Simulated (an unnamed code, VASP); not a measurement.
# Timings for Ga8As5P3: PBEsol and HSE06

The system is an interface cell of composition Ga8As5P3. A run at the HSE06 level (16 atoms, 4×4×1 k mesh) finished in 3.8 min in the unnamed code, on 7 threads of an Arm Neoverse V2.

Cell: 16 atoms, edges of 4.002, 4.002 and 21.971 Å, angles of 90°. Single point with forces, populations and analysis of states, computed with the unnamed code. Settings: plane waves to 420 eV with PAW; a 4×4×1 k mesh; no spin polarisation. HSE06 took 3.8 min on 7 threads of an Arm Neoverse V2. Result: gap 1.66 eV, largest force 0.022 eV/Å.

A busy host probably lengthened the run of HSE06.

The cell is the same as above. Single point with forces and stress, run with VASP 6.6.1. Settings: plane waves to 400 eV with PAW (As, Ga_d, P); a 6×6×1 k mesh; no spin polarisation. Result: gap 0.70 eV, largest force 0.022 eV/Å.

The HSE06 run was launched with `dft run in.yaml --threads 7 --pin off --max-ram 13300MiB --runs-dir r --events-out ev --progress --plain`.

Each time is the wall time of a single run on a host shared with other jobs, which makes it rough. The times of the unnamed code are those of a development build of December 2026. Gaps lie between the cell's highest filled and lowest empty level on the k mesh. Results belong to these settings; their convergence is not shown here.
